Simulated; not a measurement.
# C5H4OS2: results and run times by method

C5H4OS2 (SMILES Oc1cc(=S)ccs1) has 12 atoms, and is taken here as neutral and with spin multiplicity 1. A run at the r²SCAN-D4/def2-SVP level (140 basis functions) took 1.8 s, on 4 threads of an Arm Neoverse V2. Every run below took under ten seconds.

Neighbour distances include: C–S 1.66 to 1.76 Å, C–O 1.34 Å, C–C 1.34 to 1.43 Å, O–H 0.97 Å. Single points, run with an electronic-structure code. Each one ran with 4 threads of an Arm Neoverse V2.

| Method | Basis | Energy (hartree) | Wall time | Notes |
| --- | --- | --- | --- | --- |
| r²SCAN-D4 | def2-SVP (140 functions) | −1063.87181 | 1.8 s | no search from other starts |
| HF | STO-3G (52 functions) | −1049.46003 | 0.18 s |  |

No ratio is drawn from the two times, since the runs differ in settings.

The r²SCAN-D4/def2-SVP run was launched with `dft run input.yaml --threads 4 --pin off --max-ram 7830MiB --events-out events.jsonl --progress --plain --runs-dir runs`.

Each time is the wall time of a single run on a shared host, where other jobs can slow it. The program was a development build of December 2026, and later builds may differ in speed. Unless noted, its times include a search for a lower state from other starts. The results hold for the settings shown, and need not be converged.
